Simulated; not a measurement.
How long does CCSD(T) take for C6H6N2?

C6H6N2 (SMILES C#CC1=CNC(=C)N1) has 14 atoms, and is taken here as neutral and with spin multiplicity 1. A run at the CCSD(T)/def2-SVP level (142 basis functions) needed 74 s, on 2 threads of an Arm Neoverse V1. Every run below took under five minutes.

Neighbour distances: C–N 1.38 to 1.41 Å, C–C 1.22 to 1.41 Å, N–H 1.01 Å, C–H 1.07 to 1.09 Å. Single points, computed with an electronic-structure code. Hardware for each run: 2 threads of an Arm Neoverse V1.

Method   Basis                       Energy (hartree)  Correlation energy (hartree)  Wall time  Notes
MP2      def2-TZVPP (332 functions)  −340.95270        −1.33937                      20 s       8 frozen orbitals
CCSD(T)  def2-SVP (142 functions)    −340.42498        −1.18968                      74 s       8 frozen orbitals

No ratio is drawn from the two times, since the runs differ in settings.

Another geometry was used too. Neighbour distances: C–N 1.38 to 1.40 Å, C–C 1.20 to 1.40 Å, N–H 1.00 Å, C–H 1.05 to 1.07 Å. Single point, run with an electronic-structure code. Settings: def2-SVP (142 functions); no search from other starts. r²SCAN-D4 took 3.6 s on 2 threads of an Arm Neoverse V1. Result: energy −341.20088 hartree, HOMO–LUMO gap 2.75 eV.

The CCSD(T)/def2-SVP run was launched with:
    dft run input.yaml --threads 2 --pin off --max-ram 5220MiB --events-out events.jsonl --progress --plain --runs-dir runs

Times are wall-clock times, each measured once on a host shared with other jobs, which makes it rough. The times of the program are those of a development build of December 2026. Unless noted, its times include a search for a lower state from other starts. Results belong to these settings; their convergence is not shown here.
